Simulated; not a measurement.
# Timings for CH6BGaS: HF and r²SCAN

CH6BGaS (SMILES [CH3][Ga+][BH2-]S) has 10 atoms, and is taken here as neutral and with spin multiplicity 1. A run at the r²SCAN-D4/def2-SVP level (108 basis functions) finished in 3.6 s, on 2 threads of an Arm Neoverse N1. Every run below took under ten seconds.

Neighbour distances include: Ga–C 2.11 Å, Ga–B 2.29 Å, B–S 1.85 Å, S–H 1.33 Å. Single points, computed with an electronic-structure code. Each run used 2 threads of an Arm Neoverse N1.

| Method | Basis | Energy (hartree) | Wall time | Notes |
| --- | --- | --- | --- | --- |
| r²SCAN-D4 | def2-SVP (108 functions) | −2389.11378 | 3.6 s | no search from other starts |
| HF | STO-3G (43 functions) | −2359.28095 | 0.97 s |  |

No cost ratio is given, since the runs differ in settings.

The r²SCAN-D4/def2-SVP run was launched with `dft run input.yaml --threads 2 --pin off --max-ram 4350MiB --events-out events.jsonl --progress --plain --runs-dir runs`.

Each time is the wall time of a single run on a shared host, where other jobs can slow it. The program was a development build of December 2026, and later builds may differ in speed. Unless noted, its times include a search for a lower state from other starts. Results belong to these settings; their convergence is not shown here.
